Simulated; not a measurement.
# CoSi12N16 at 2 levels of theory: results, times and hardware

The system is a supercell of composition CoSi12N16 with a charge of +1 per cell. A run at the PBE0 level (29 atoms, 1×1×1 shifted k mesh) needed 46 s, on 8 threads of an Intel Xeon Platinum 8259CL (Cascade Lake), building on an earlier run. Every run below took under a minute.

Cell: 29 atoms, edges of 7.663, 7.663 and 5.852 Å, angles of 90°, 90° and 120°, 10.26 Å³ per atom. Single points with forces, run with an electronic-structure code. Settings: plane waves to 420 eV with PAW (an earlier set); a 1×1×1 shifted k mesh; no spin polarisation. Each one ran with 8 threads of an Intel Xeon Platinum 8259CL (Cascade Lake).

| Method | Gap (eV) | Largest force (eV/Å) | Wall time | Notes |
| --- | --- | --- | --- | --- |
| PBE | none | 0.990 | 2.5 s |  |
| PBE0 | 4.72 | 1.161 | 46 s | started from an earlier run |

No cost ratio is given, since the runs differ in settings. PBE0 gives a gap of 4.72 eV where PBE gives none. The forces show that the atoms are well away from equilibrium.

The PBE0 run was launched with `dft run input.yaml --threads 8 --pin off --max-ram 18841MiB --backend cpu --events-out ev --progress --plain --runs-dir out`.

Each time is the wall time of a single run on a shared host, where other jobs can slow it. The program was a development build of December 2026, and later builds may differ in speed. Gaps lie between the cell's highest filled and lowest empty level on the k mesh. The 1×1×1 mesh is coarse, and a denser one would cost more. The results hold for the settings shown, and need not be converged.
